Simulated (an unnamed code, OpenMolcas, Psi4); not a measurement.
# Timings for CH5AlO2: PBE, CCSD(T) and more

CH5AlO2 has 9 atoms, and is taken here with a charge of +1 and with spin multiplicity 2. A run at the CCSD(T)/def2-SVP level (85 basis functions) finished in 57 s in the unnamed code, on 1 thread of an AMD EPYC 9R14 (Zen 4).

Neighbour distances: Al–O 1.70 Å, Al–C 1.93 Å, O–H 0.95 Å, C–H 1.09 Å. Single points, computed with the unnamed code. Settings: def2-SVP (85 functions); unrestricted. Each one ran with 1 thread of an AMD EPYC 9R14 (Zen 4).

| Method | Energy (hartree) | Correlation energy (hartree) | Wall time | Notes |
| --- | --- | --- | --- | --- |
| BLYP | −433.46060 | – | 15 s |  |
| PBE | −433.15018 | – | 17 s |  |
| r²SCAN | −433.37581 | – | 59 s |  |
| HF | −431.95022 | – | 3.6 s |  |
| B3LYP | −433.51691 | – | 28 s |  |
| HSE06 | −433.14993 | – | 57 s |  |
| ωB97M-V | −433.38798 | – | 2.8 min |  |
| B2PLYP | −433.18454 | – | 20 s | 8 frozen orbitals |
| MP2 | −432.50420 | −0.55398 | 6.0 s | 8 frozen orbitals |
| RPA@PBE | −432.83992 | −0.97533 | 27 s | 8 frozen orbitals |
| CCSD(T) | −432.54801 | −0.59780 | 57 s | 8 frozen orbitals |

No ratio to PBE is drawn for the higher levels, because of different settings or searches for a lower state. MP2 gives 93 % of the correlation energy of CCSD(T).

The geometry is the same as above. Single points, run with Psi4 1.11. Settings: def2-SVP (85 functions); unrestricted.

| Method | Energy (hartree) | Correlation energy (hartree) | Notes |
| --- | --- | --- | --- |
| PBE | −433.15018 | – | also forces |
| HF | −431.95022 | – |  |
| HSE06 | −433.19662 | – |  |
| DSD-PBEP86 | −432.83886 | – | 8 frozen orbitals; density fitting for correlation |
| MP2 | −432.50420 | −0.55398 | 8 frozen orbitals |
| MP3 | −432.52411 | −0.57390 | 8 frozen orbitals |
| CCSD | −432.53568 | −0.58546 | 8 frozen orbitals |

MP2 gives 95 % of the correlation energy of CCSD.

The geometry is the same as above. Single points, computed with OpenMolcas 26.06. Settings: def2-SVP (85 functions). Each run used 1 thread of an Arm Neoverse V1.

| Method | Energy (hartree) | Notes |
| --- | --- | --- |
| PBE | −433.15018 | unrestricted |
| r²SCAN | −433.37582 | unrestricted |
| HF | −431.95022 | unrestricted |
| B3LYP | −433.51688 | unrestricted |
| CCSD(T) | −432.54797 | 8 frozen orbitals; restricted open-shell |

The CCSD(T) (unnamed code) run was launched with `dft run molecule.yaml --threads 1 --pin off --max-ram 3480MiB --events-out events.jsonl --progress --plain --runs-dir runs`.

Each time is the wall time of a single run on a host shared with other jobs, which makes it rough. The unnamed code was a development build of December 2026, and later builds may differ in speed. Unless noted, its times include a search for a lower state from other starts. Results belong to these settings; their convergence is not shown here.
